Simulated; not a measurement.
# What SVWN5 and HSE06 cost for BSiH3F2

BSiH3F2 (SMILES B[SiH](F)F) has 7 atoms, and is taken here as neutral and with spin multiplicity 3, which need not be its ground state. A run at the HSE06-D3(BJ)-ATM/6-31G* level (66 basis functions) finished in 2.5 s, on 2 threads of an Arm Neoverse V1.

Neighbour distances: Si–F 1.59 Å, B–Si 2.01 Å, Si–H 1.49 Å, B–H 1.19 Å. Single point with forces, run with an electronic-structure code. Settings: 6-31G* (66 functions); unrestricted. HSE06-D3(BJ)-ATM took 2.5 s on 2 threads of an Arm Neoverse V1. Result: energy −515.40225 hartree, dipole 1.61 D.

Another geometry was used too. Neighbour distances: Si–F 1.56 to 1.58 Å, B–Si 2.14 Å, Si–H 1.53 Å, B–H 1.08 to 1.23 Å. The geometry need not be a minimum. Single point, run with an electronic-structure code. Settings: cc-pVDZ (75 functions); unrestricted. SVWN5 took 2.2 s on 2 threads of an Arm Neoverse V1. Result: energy −513.03171 hartree.

The HSE06-D3(BJ)-ATM/6-31G* run was launched with `dft run in.yaml --threads 2 --pin off --events-out ev --progress --plain --max-ram 4352MiB`.

Each time is the wall time of a single run on a host shared with other jobs, which makes it rough. The program was a development build of December 2026, and later builds may differ in speed. Unless noted, its times include a search for a lower state from other starts. The results hold for the settings shown, and need not be converged.
